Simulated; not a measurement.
# SiC at 2 levels of theory: results, times and hardware

The system is a periodic cell of composition SiC. A run at the r²SCAN level (96 atoms, 1×1×1 shifted k mesh) finished in 6.3 s, on one NVIDIA GB300 GPU and 8 threads of an Arm Neoverse V2.

Cell: 96 atoms, space group P1, edges of 9.234, 10.663 and 10.247 Å, angles of 90°, 10.51 Å³ per atom. Single points with forces, populations and analysis of states, run with an electronic-structure code. Settings: a 1×1×1 shifted k mesh; no spin polarisation; symmetry off. Hardware for each run: one NVIDIA GB300 GPU and 8 threads of an Arm Neoverse V2.
- PBE (plane waves to 420 eV with PAW): 3.9 s; gap 2.57 eV, largest force 4.523 eV/Å
- r²SCAN (plane waves to 500 eV with PAW): 6.3 s; gap 2.95 eV, largest force 4.716 eV/Å

No ratio is drawn from the two times, since the runs differ in settings. The forces show that the atoms are well away from equilibrium.

Each time is the wall time of a single run on a host shared with other jobs, which makes it rough. Other jobs may have used the GPU too. The program was a development build of December 2026, and later builds may differ in speed. Gaps are read on the k mesh, which can miss the band edges. Results belong to these settings; their convergence is not shown here.
